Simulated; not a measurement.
The cost of calculations on B7Ge

B7Ge has 8 atoms, and is taken here as neutral and with spin multiplicity 2. A run at the CCSD(T)/def2-SVP level (130 basis functions) needed 60 s, on 4 threads of an Arm Neoverse V2, building on an earlier run. Every run below took under five minutes.

Neighbour distances: B–Ge 1.97 to 2.38 Å, B–B 1.56 to 1.84 Å. Single points, computed with an electronic-structure code. Settings: unrestricted; no search from other starts. Hardware for each run: 4 threads of an Arm Neoverse V2.

Method     Basis                      Energy (hartree)  Correlation energy (hartree)  Wall time  Notes
PBE-D4     def2-TZVP (265 functions)  −2250.21995       –                             6.5 s      started from an earlier run
r²SCAN-D4  def2-TZVP (265 functions)  −2250.67239       –                             16 s       started from an earlier run
HF         STO-3G (53 functions)      −2221.95674       –                             0.45 s
BHLYP-D4   def2-TZVP (265 functions)  −2250.65453       –                             17 s       started from an earlier run
PBE0-D4    def2-TZVP (265 functions)  −2250.28643       –                             13 s       started from an earlier run
ωB97M-V    def2-TZVP (265 functions)  −2250.58541       –                             41 s       started from an earlier run
MP2        def2-TZVP (265 functions)  −2248.80241       −0.89124                      12 s       16 frozen orbitals; started from an earlier run
RPA@PBE    def2-TZVP (265 functions)  −2249.26934       −1.44172                      11 s       16 frozen orbitals; started from an earlier run
CCSD(T)    def2-SVP (130 functions)   −2248.31831       −0.85363                      60 s       16 frozen orbitals; started from an earlier run

No ratio to PBE-D4/def2-TZVP is drawn for the higher levels, because of different settings or a start from an earlier run. ⟨S²⟩ of the unrestricted determinant reaches 0.99, against 0.75 for a pure spin state.

The CCSD(T)/def2-SVP run was launched with:
    dft run in.yaml --threads 4 --pin off --events-out ev --progress --plain --max-ram 4787MiB

Each time is the wall time of a single run on a host shared with other jobs, which makes it rough. The times of the program are those of a development build of December 2026. Results belong to these settings; their convergence is not shown here.
